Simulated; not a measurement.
# C4H12SSi at 2 levels of theory: results, times and hardware

C4H12SSi (SMILES CC(C)(C)S[SiH3]) has 18 atoms, and is taken here as neutral and with spin multiplicity 1. A run at the r²SCAN-D4/def2-SVP level (152 basis functions) finished in 2.3 s, on 4 threads of an Arm Neoverse V1. Every run below took under ten seconds.

Neighbour distances include: Si–S 2.13 Å, C–S 1.86 Å, C–C 1.52 to 1.53 Å, Si–H 1.45 to 1.46 Å. Single points, computed with an electronic-structure code. Hardware for each run: 4 threads of an Arm Neoverse V1.
- r²SCAN-D4 (def2-SVP, 152 functions; no search from other starts): 2.3 s; energy −846.86857 hartree
- HF (STO-3G, 50 functions): 0.20 s; energy −835.42835 hartree

No cost ratio is given, since the runs differ in settings.

The r²SCAN-D4/def2-SVP run was launched with `dft run input.yaml --threads 4 --pin off --max-ram 7830MiB --events-out events.jsonl --progress --plain --runs-dir runs`.

Each time is the wall time of a single run on a host shared with other jobs, which makes it rough. The program was a development build of December 2026, and later builds may differ in speed. Unless noted, its times include a search for a lower state from other starts. The results hold for the settings shown, and need not be converged.
